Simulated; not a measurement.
# C2H8SSeSi: results and run times by method

C2H8SSeSi (SMILES CSC[Se][SiH3]) has 13 atoms, and is taken here as neutral and with spin multiplicity 1. A run at the r²SCAN-D4/def2-SVP level (136 basis functions) finished in 2.0 s, on 4 threads of an Arm Neoverse V1. Every run below took under ten seconds.

Neighbour distances include: Si–Se 2.28 Å, C–Se 2.00 Å, C–S 1.80 to 1.81 Å, Si–H 1.45 to 1.46 Å. Single points, run with an electronic-structure code. Each one ran with 4 threads of an Arm Neoverse V1.

| Method | Basis | Energy (hartree) | Wall time | Notes |
| --- | --- | --- | --- | --- |
| r²SCAN-D4 | def2-SVP (136 functions) | −3169.59307 | 2.0 s | no search from other starts |
| HF | STO-3G (54 functions) | −3131.83977 | 0.24 s |  |

No ratio is drawn from the two times, since the runs differ in settings.

The r²SCAN-D4/def2-SVP run was launched with `dft run input.yaml --threads 4 --pin off --max-ram 7830MiB --events-out events.jsonl --progress --plain --runs-dir runs`.

Times are wall-clock times, each measured once on a host shared with other jobs, which makes it rough. The times of the program are those of a development build of December 2026. Unless noted, its times include a search for a lower state from other starts. The results hold for the settings shown, and need not be converged.
